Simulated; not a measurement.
# What HF and r²SCAN cost for GaGeSiH7

GaGeSiH7 has 10 atoms, and is taken here as neutral and with spin multiplicity 1. A run at the r²SCAN-D4/def2-SVP level (117 basis functions) finished in 2.5 s, on 2 threads of an Arm Neoverse V1. Every run below took under ten seconds.

Neighbour distances: Ge–Si 2.33 Å, Ge–H 1.52 to 1.53 Å, Si–H 1.46 to 1.47 Å. No bond of normal length joins Ga, GeSiH6 and H, which come within 2.01 Å. Single points, run with an electronic-structure code. Each one ran with 2 threads of an Arm Neoverse V1.

| Method | Basis | Energy (hartree) | Wall time | Notes |
| --- | --- | --- | --- | --- |
| r²SCAN-D4 | def2-SVP (117 functions) | −4294.84271 | 2.5 s | no search from other starts |
| HF | STO-3G (52 functions) | −4242.17483 | 3.6 s |  |

No ratio is drawn from the two times, since the runs differ in settings.

The r²SCAN-D4/def2-SVP run was launched with `dft run input.yaml --threads 2 --pin off --max-ram 4350MiB --events-out events.jsonl --progress --plain --runs-dir runs`.

Each time is the wall time of a single run on a host shared with other jobs, which makes it rough. The program was a development build of December 2026, and later builds may differ in speed. Unless noted, its times include a search for a lower state from other starts. Results belong to these settings; their convergence is not shown here.
